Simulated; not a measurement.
# How long does CCSD(T) take for C2H9B2N?

C2H9B2N (SMILES BN(B)CC) has 14 atoms, and is taken here as neutral and with spin multiplicity 1. A run at the CCSD(T)/def2-TZVPP level (281 basis functions) took 2.6 min, on 4 threads of an AMD EPYC 7B13 (Zen 3).

Neighbour distances include: C–N 1.47 Å, B–N 1.42 Å, C–C 1.51 Å, C–H 1.09 Å. Single points, computed with an electronic-structure code. Each one ran with 4 threads of an AMD EPYC 7B13 (Zen 3).

| Method | Basis | Energy (hartree) | Correlation energy (hartree) | HOMO–LUMO gap (eV) | Dipole (D) | Wall time | Notes |
| --- | --- | --- | --- | --- | --- | --- | --- |
| LDA | def2-TZVPP (281 functions) | −184.37253 | – | 4.90 | – | 1.3 s |  |
| BLYP-D4 | def2-TZVPP (281 functions) | −186.10495 | – | 5.25 | – | 2.1 s |  |
| B97M-V | def2-TZVPP (281 functions) | −186.19837 | – | 5.83 | – | 7.0 s |  |
| r²SCAN-D4 | def2-TZVPP (281 functions) | −186.06481 | – | 5.81 | 1.64 | 4.4 s | also forces |
| HSE06-D4 | def2-TZVPP (281 functions) | −185.93824 | – | 6.67 | – | 2.9 s |  |
| PBE0-D4 | def2-TZVPP (281 functions) | −185.95107 | – | 7.45 | – | 2.5 s |  |
| r²SCANh-D4 | def2-TZVPP (281 functions) | −186.05996 | – | 6.62 | – | 4.3 s |  |
| B2PLYP | def2-TZVPP (281 functions) | −186.01032 | – | – | – | 5.0 s | 5 frozen orbitals |
| MP2 | def2-QZVPP (555 functions) | −185.73496 | −0.81500 | – | – | 27 s | 5 frozen orbitals |
| RPA@PBE | def2-TZVPP (281 functions) | −186.18703 | −1.32411 | – | – | 5.5 s | 5 frozen orbitals |
| CCSD(T) | def2-TZVPP (281 functions) | −185.76210 | −0.85141 | – | – | 2.6 min | 5 frozen orbitals |

With matching settings and hardware, B2PLYP/def2-TZVPP took about 3.8 times as long as LDA/def2-TZVPP, RPA@PBE/def2-TZVPP about 4.2 times and CCSD(T)/def2-TZVPP about 120 times. No ratio to LDA/def2-TZVPP is drawn for r²SCAN-D4/def2-TZVPP or MP2/def2-QZVPP, since the runs differ in settings.

The CCSD(T)/def2-TZVPP run was launched with `dft run in.yaml --threads 4 --pin off --events-out ev --progress --plain --max-ram 10444MiB`.

Each time is the wall time of a single run on a host shared with other jobs, which makes it rough. The times of the program are those of a development build of December 2026. Unless noted, its times include a search for a lower state from other starts. The results hold for the settings shown, and need not be converged.
